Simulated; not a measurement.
# CH9BGeSi at 3 levels of theory: results, times and hardware

CH9BGeSi (SMILES B[SiH2][GeH2][CH3]) has 13 atoms, and is taken here as neutral and with spin multiplicity 1. A run at the CCSD(T)/def2-SVP level (123 basis functions) took 14 s, on 2 threads of an Intel Xeon Platinum 8259CL (Cascade Lake). Every run below took under a minute.

Neighbour distances include: Ge–Si 2.43 Å, Ge–C 1.98 Å, B–Si 2.00 Å, Ge–H 1.55 Å. Single points, run with an electronic-structure code. Hardware for each run: 2 threads of an Intel Xeon Platinum 8259CL (Cascade Lake).

| Method | Basis | Energy (hartree) | Correlation energy (hartree) | Wall time | Notes |
| --- | --- | --- | --- | --- | --- |
| MP2 | def2-TZVPP (278 functions) | −2432.76548 | −0.67140 | 9.3 s | 16 frozen orbitals |
| CCSD(T) | def2-SVP (123 functions) | −2432.30134 | −0.64576 | 14 s | 16 frozen orbitals |

No ratio is drawn from the two times, since the runs differ in settings.

Another geometry was used too. Neighbour distances include: Ge–Si 2.37 Å, Ge–C 1.98 Å, B–Si 1.94 Å, Ge–H 1.52 Å. Single point, computed with an electronic-structure code. Settings: def2-SVP (123 functions); no search from other starts. r²SCAN-D4 took 2.2 s on 2 threads of an Intel Xeon Platinum 8259CL (Cascade Lake). Result: energy −2434.33966 hartree, HOMO–LUMO gap 3.99 eV.

The CCSD(T)/def2-SVP run was launched with `dft run input.yaml --threads 2 --pin off --max-ram 5220MiB --events-out events.jsonl --progress --plain --runs-dir runs`.

Times are wall-clock times, each measured once on a shared host, where other jobs can slow it. The times of the program are those of a development build of December 2026. Unless noted, its times include a search for a lower state from other starts. Results belong to these settings; their convergence is not shown here.
